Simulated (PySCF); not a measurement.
# The cost of calculations on C12H22BP

C12H22BP (SMILES [BH3-][P+](C)(c1ccccc1C)C(C)(C)C) has 36 atoms, and is taken here as neutral and with spin multiplicity 1. An NMR calculation at the PBE0/pcSseg-1 level (355 basis functions) finished in 3.4 min in PySCF, on 1 thread of an Arm Neoverse V1. Every run below took under five minutes.

Neighbour distances include: C–P 1.83 to 1.88 Å, B–P 1.93 Å, C–C 1.39 to 1.53 Å, C–H 1.09 to 1.10 Å. NMR calculations, computed with PySCF 2.14.0 (with in-house routines). Settings: pcSseg-1 (355 functions); density fitting. Each run used 1 thread of an Arm Neoverse V1.

| Method | Mean C shielding (ppm) | Mean H shielding (ppm) | HOMO–LUMO gap (eV) | Wall time | Notes |
| --- | --- | --- | --- | --- | --- |
| PBE0 | 103.0 | 28.76 | 6.28 | 3.4 min | also fields on a grid |
| ωB97X-D | 102.7 | 28.88 | 9.73 | 3.9 min |  |

No cost ratio is given, since the runs differ in settings.

Times are wall-clock times, each measured once on a host shared with other jobs, which makes it rough. Results belong to these settings; their convergence is not shown here.
